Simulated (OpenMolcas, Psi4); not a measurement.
What PBE and CCSD(T) cost for GaPH2O

GaPH2O has 5 atoms, and is taken here as neutral and with spin multiplicity 1. A run at the CCSD(T)/cc-pVDZ level (69 basis functions) needed 35 s in OpenMolcas, on 1 thread of an AMD EPYC 7R43 (Zen 3).

Neighbour distances: Ga–P 2.40 Å, P–O 1.50 Å, Ga–H 1.69 Å, P–H 1.48 Å. Single points, computed with Psi4 1.11.

Method   Basis                      Energy (hartree)  HOMO–LUMO gap (eV)  Dipole (D)  Hardware                                             Notes
PBE      def2-SVPD (101 functions)  −2341.66268       2.31                2.45        1 thread, Intel Xeon 6975P-C (Granite Rapids)
r²SCAN   def2-SVPD (101 functions)  −2342.11210       2.57                2.46        1 thread, Intel Xeon 6975P-C (Granite Rapids)        also forces
B3LYP    6-31G* (73 functions)      −2342.35994       3.79                2.21        1 thread, Intel Xeon Platinum 8259CL (Cascade Lake)  Cartesian functions; also forces
ωB97M-V  def2-SVPD (101 functions)  −2342.03014       7.79                2.60        1 thread, AMD EPYC 7R43 (Zen 3)
ωB97X    def2-SVPD (101 functions)  −2342.19007       7.91                2.68        1 thread, AMD EPYC 7R43 (Zen 3)
B2PLYP   def2-SVPD (101 functions)  −2341.61871       –                   –           1 thread, AMD EPYC 7R43 (Zen 3)                      15 frozen orbitals; density fitting for correlation

No ratio to PBE/def2-SVPD is drawn for the higher levels, since the runs differ in hardware or settings.

The geometry is the same as above. Single points, computed with OpenMolcas 26.06. Each one ran with 1 thread of an AMD EPYC 7R43 (Zen 3).

Method   Basis                     Energy (hartree)  Correlation energy (hartree)  HOMO–LUMO gap (eV)  Dipole (D)  Wall time  Notes
PBE      6-311G** (100 functions)  −2342.05412       –                             2.29                2.35        48 s       also forces
HF       def2-SVP (74 functions)   −2339.51824       –                             8.89                2.92        12 s       also forces
PBE0     def2-SVP (74 functions)   −2341.70065       –                             4.10                2.43        29 s       also forces
CCSD(T)  cc-pVDZ (69 functions)    −2340.34303       −0.43720                      –                   –           35 s       15 frozen orbitals

At the same numerical settings on the same kind of machine, PBE0/def2-SVP took about 2.5 times as long as HF/def2-SVP. No ratio to HF/def2-SVP is drawn for CCSD(T)/cc-pVDZ, since the runs differ in settings.

The CCSD(T)/cc-pVDZ run was launched with:
    pymolcas mol.input > mol.log

Each time is the wall time of a single run on a shared host, where other jobs can slow it. The results hold for the settings shown, and need not be converged.
